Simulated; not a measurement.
# AlBSiH5 at 5 levels of theory: results, times and hardware

AlBSiH5 has 8 atoms, and is taken here as neutral and with spin multiplicity 2. A run at the B3LYP-D4/def2-TZVPP level (185 basis functions) took 4.7 s, on 2 threads of an Arm Neoverse V2. Every run below took under a minute.

Neighbour distances include: Al–Si 2.32 Å, B–Si 2.06 Å, Al–B 2.12 Å, Si–H 1.49 Å. Single points, run with an electronic-structure code. Settings: def2-TZVPP (185 functions); unrestricted. Each run used 2 threads of an Arm Neoverse V2.
- PBE-D4: 3.9 s; energy −559.38647 hartree
- r²SCAN-D4: 9.0 s; energy −559.64674 hartree
- B3LYP-D4: 4.7 s; energy −559.77381 hartree
- PBE0-D4: 4.8 s; energy −559.44666 hartree
- ωB97M-V: 19 s; energy −559.64127 hartree

No ratio to PBE-D4 is drawn for the higher levels, because of searches for a lower state.

The B3LYP-D4 run was launched with `dft run in.yaml --threads 2 --pin off --events-out ev --progress --plain --max-ram 4352MiB`.

Each time is the wall time of a single run on a host shared with other jobs, which makes it rough. The program was a development build of December 2026, and later builds may differ in speed. Unless noted, its times include a search for a lower state from other starts. Results belong to these settings; their convergence is not shown here.
